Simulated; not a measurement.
# Timings for C5H6OSeSi: r²SCAN, CCSD(T) and more

C5H6OSeSi (SMILES O=Cc1[se]ccc1[SiH3]) has 14 atoms, and is taken here as neutral and with spin multiplicity 1. A run at the CCSD(T)/def2-SVP level (164 basis functions) took 2.4 min, on 2 threads of an Intel Xeon at 2.7 GHz. Every run below took under five minutes.

Neighbour distances include: C–Se 1.84 to 1.87 Å, Si–C 1.89 Å, C–O 1.21 Å, C–C 1.37 to 1.46 Å. Single points, computed with an electronic-structure code. Each run used 2 threads of an Intel Xeon at 2.7 GHz.

| Method | Basis | Energy (hartree) | Correlation energy (hartree) | Wall time | Notes |
| --- | --- | --- | --- | --- | --- |
| MP2 | def2-TZVPP (360 functions) | −2957.96697 | −1.41932 | 60 s | 20 frozen orbitals |
| CCSD(T) | def2-SVP (164 functions) | −2957.10424 | −1.25973 | 2.4 min | 20 frozen orbitals |

No cost ratio is given, since the runs differ in settings.

Another geometry was used too. Neighbour distances include: C–Se 1.85 to 1.88 Å, Si–C 1.89 Å, C–O 1.22 Å, C–C 1.37 to 1.43 Å. Single point, run with an electronic-structure code. Settings: def2-SVP (164 functions); no search from other starts. r²SCAN-D4 took 6.0 s on 2 threads of an Intel Xeon at 2.7 GHz. Result: energy −2959.62448 hartree, HOMO–LUMO gap 3.43 eV.

The CCSD(T)/def2-SVP run was launched with `dft run input.yaml --threads 2 --pin off --max-ram 5220MiB --events-out events.jsonl --progress --plain --runs-dir runs`.

Times are wall-clock times, each measured once on a host shared with other jobs, which makes it rough. The times of the program are those of a development build of December 2026. Unless noted, its times include a search for a lower state from other starts. Results belong to these settings; their convergence is not shown here.
